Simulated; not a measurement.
# Al8N8 at 4 levels of theory: results, times and hardware

Al8N8 has 16 atoms, and is taken here with a charge of −1 and with spin multiplicity 2. A run at the PBE0-DH/6-31++G** level (320 basis functions) finished in 97 s, on one NVIDIA H100 GPU and 2 threads of an AMD EPYC 7R13 (Zen 3).

Neighbour distances: Al–Al 2.58 to 2.70 Å, Al–N 1.79 to 2.06 Å. Single points, run with an electronic-structure code. Settings: unrestricted. Each one ran with one NVIDIA H100 GPU and 2 threads of an AMD EPYC 7R13 (Zen 3).
- PBE-D4 (def2-TZVP, 544 functions; no search from other starts; density fitting; started from an earlier run): 9.0 s; energy −2376.54921 hartree
- HF (def2-TZVP, 544 functions; no search from other starts; density fitting; started from an earlier run): 4.6 s; energy −2371.48217 hartree
- PBE0-D4 (def2-TZVP, 544 functions; no search from other starts; density fitting): 10 s; energy −2376.67288 hartree
- PBE0-DH (6-31++G**, 320 functions; 48 frozen orbitals): 97 s; energy −2376.04969 hartree

No ratio to PBE-D4/def2-TZVP is drawn for PBE0-D4/def2-TZVP or PBE0-DH/6-31++G**, since the runs differ in settings. ⟨S²⟩ of the unrestricted determinant reaches 2.78, against 0.75 for a pure spin state.

The PBE0-DH/6-31++G** run was launched with `dft run in.yaml --threads 2 --pin off --events-out ev --progress --plain --max-ram 22528MiB --backend cuda --devices 0, --max-vram 18GiB`.

Times are wall-clock times, each measured once on a host shared with other jobs, which makes it rough. Other jobs may have used the GPU too. The program was a development build of December 2026, and later builds may differ in speed. Unless noted, its times include a search for a lower state from other starts. The results hold for the settings shown, and need not be converged.
